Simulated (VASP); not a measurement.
What PBE and r²SCAN0 cost for TmSb

The system is a crystal of composition TmSb. A run at the r²SCAN0 level (2 atoms, 4×4×4 k mesh) took 31 min in VASP, with 4 MPI ranks on an Intel Xeon Platinum 8488C (Sapphire Rapids).

Cell: 2 atoms, space group Fm-3m, edges of 4.317 Å, angles of 60°, 28.45 Å³ per atom. Single points, run with VASP 6.6.1.

Method   Basis                 k mesh  Gap (eV)  Pressure (GPa)  Net moment (μB)  Wall time  Hardware                                                  Notes
LDA+U    PAW (Sb, Tm), 600 eV  8×8×8   none      0.0             –                69 s       1 MPI rank, Intel Xeon                                    U = 5 eV on Tm; no spin polarisation; also fields on a grid
PBE      PAW (Sb, Tm), 600 eV  8×8×8   none      3.3             1.53             2.1 min    1 MPI rank, AMD EPYC 9R14 (Zen 4)                         spin-polarised; also populations and fields on a grid
r²SCAN   PAW (Sb, Tm), 800 eV  4×4×4   none      2.9             1.67             4.2 min    1 MPI rank, Intel Xeon Platinum 8259CL (Cascade Lake)     spin-polarised; also populations
r²SCAN0  PAW (Sb, Tm), 800 eV  4×4×4   none      3.4             1.53             31 min     4 MPI ranks, Intel Xeon Platinum 8488C (Sapphire Rapids)  spin-polarised; also populations

No ratio to PBE is drawn for r²SCAN or r²SCAN0, since the runs differ in hardware and settings. The times of r²SCAN and r²SCAN0 include a first step with PBE, which took 1.7 min and 34 s.

Each step of the r²SCAN0 run was launched with:
    mpirun -np 4 vasp_std > vasp.out

Each time is the wall time of a single run on a shared host, where other jobs can slow it. Some runs may not have reached the lowest state. Results belong to these settings; their convergence is not shown here.
